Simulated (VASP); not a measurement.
# WPtTe2S2: results and run times by method

The system is an interface cell of composition WPtTe2S2. A run at the HSE06 level (6 atoms, 6×6×1 k mesh) finished in 91 min in VASP, with 1 MPI rank on an AMD EPYC (Zen 5).

Cell: 6 atoms, edges of 3.492, 3.492 and 24.300 Å, angles of 90°, 90° and 120°. Single points with forces and stress, computed with VASP 6.6.1. Settings: plane waves to 400 eV with PAW (Pt, S, Te, W_sv); no spin polarisation.
- PBEsol (12×12×1 mesh): 2.7 min with 1 MPI rank on an Intel Xeon Platinum 8375C (Ice Lake); gap 0.65 eV, largest force 0.108 eV/Å
- HSE06 (6×6×1 mesh): 91 min with 1 MPI rank on an AMD EPYC (Zen 5); gap 1.15 eV, largest force 0.370 eV/Å

No ratio is drawn from the two times, since the runs differ in hardware and settings. The time of HSE06 includes a first step with PBE, which took 40 s.

Each step of the HSE06 run was launched with `mpirun -np 1 vasp_std > vasp.out`.

Each time is the wall time of a single run on a shared host, where other jobs can slow it. Gaps lie between the cell's highest filled and lowest empty level on the k mesh. The results hold for the settings shown, and need not be converged.
